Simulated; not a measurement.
# TlBr2 at 3 levels of theory: results, times and hardware

The system is a periodic cell of composition TlBr2. A run at the HSE06 level (24 atoms, 4×2×2 k mesh) needed 25 min, on 6 threads of an AMD EPYC 9R45 (Zen 5).

Cell: 24 atoms, space group Pnna, edges of 8.082, 10.432 and 10.586 Å, angles of 90°, 37.19 Å³ per atom. Single points with forces, stress, DOS, Bader charges, populations and fields on a grid, computed with an electronic-structure code. Settings: no spin polarisation. Hardware for each run: 6 threads of an AMD EPYC 9R45 (Zen 5).
- r²SCAN (plane waves to 500 eV with PAW (an earlier set); 4×4×4 mesh; also bands on a path): 80 s; gap 1.98 eV, pressure 0.0 GPa, largest force 0.007 eV/Å
- HSE06 (plane waves to 420 eV with PAW (an earlier set); 4×2×2 mesh; also bands on a path): 25 min; gap 2.58 eV, pressure 0.2 GPa, largest force 0.185 eV/Å
- PBE0 (plane waves to 420 eV with PAW (an earlier set); 4×2×2 mesh): 5.6 min; gap 3.27 eV, pressure 0.1 GPa, largest force 0.199 eV/Å

No ratio to r²SCAN is drawn for HSE06 or PBE0, since the runs differ in settings.

Starting cell: 24 atoms, space group Pnna, edges of 8.020, 10.350 and 10.450 Å, angles of 90°, 36.14 Å³ per atom. Relaxation of cell and atoms, computed with an electronic-structure code. Settings: plane waves to 500 eV with PAW (an earlier set); a 4×4×4 k mesh; no spin polarisation. r²SCAN took 2.8 min on 6 threads of an AMD EPYC 9R45 (Zen 5). Result: relaxed volume 37.19 Å³/atom, gap 1.98 eV.

The HSE06 run was launched with `dft run input.yaml --threads 6 --pin off --max-ram 14336MiB --backend cpu --events-out ev --progress --plain --runs-dir out`.

Times are wall-clock times, each measured once on a shared host, where other jobs can slow it. The program was a development build of December 2026, and later builds may differ in speed. Gaps are read on the k mesh, which can miss the band edges. The results hold for the settings shown, and need not be converged.
